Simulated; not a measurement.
# What PBE and CCSD(T) cost for Au2Br

Au2Br has 3 atoms, and is taken here with a charge of +1 and with spin multiplicity 1. A run at the CCSD(T)/def2-TZVPP level (160 basis functions) finished in 24 s, on 4 threads of an Intel Xeon Platinum 8259CL (Cascade Lake), building on an earlier run.

Neighbour distances: Au–Au 2.82 Å, Au–Br 2.42 Å. Single points, run with an electronic-structure code. Settings: no search from other starts; core potential; started from an earlier run. Each run used 4 threads of an Intel Xeon Platinum 8259CL (Cascade Lake).

| Method | Basis | Energy (hartree) | Correlation energy (hartree) | HOMO–LUMO gap (eV) | Wall time | Notes |
| --- | --- | --- | --- | --- | --- | --- |
| PBE-D4 | def2-TZVP (128 functions) | −2845.07405 | – | 2.01 | 1.1 s |  |
| r²SCAN-D4 | def2-TZVP (128 functions) | −2845.47230 | – | 2.39 | 2.2 s |  |
| LC-ωPBE | def2-TZVP (128 functions) | −2845.05111 | – | 8.88 | 1.4 s |  |
| r²SCAN0-D4 | def2-TZVP (128 functions) | −2845.35317 | – | 4.42 | 2.7 s |  |
| ωB97M-V | def2-TZVP (128 functions) | −2845.06530 | – | 8.32 | 5.5 s |  |
| PBE-QIDH | def2-TZVP (128 functions) | −2844.38298 | – | – | 2.9 s | 9 frozen orbitals |
| MP2 | def2-TZVP (128 functions) | −2842.87352 | −1.07334 | – | 1.5 s | 9 frozen orbitals |
| RPA@PBE | def2-TZVP (128 functions) | −2843.16351 | −1.43552 | – | 2.4 s | 9 frozen orbitals |
| CCSD(T) | def2-TZVPP (160 functions) | −2843.22976 | −1.42816 | – | 24 s | 9 frozen orbitals |

No ratio to PBE-D4/def2-TZVP is drawn for the higher levels, because of different settings or a start from an earlier run.

The CCSD(T)/def2-TZVPP run was launched with `dft run in.yaml --threads 4 --pin off --events-out ev --progress --plain --max-ram 3916MiB`.

Times are wall-clock times, each measured once on a host shared with other jobs, which makes it rough. The program was a development build of December 2026, and later builds may differ in speed. Results belong to these settings; their convergence is not shown here.
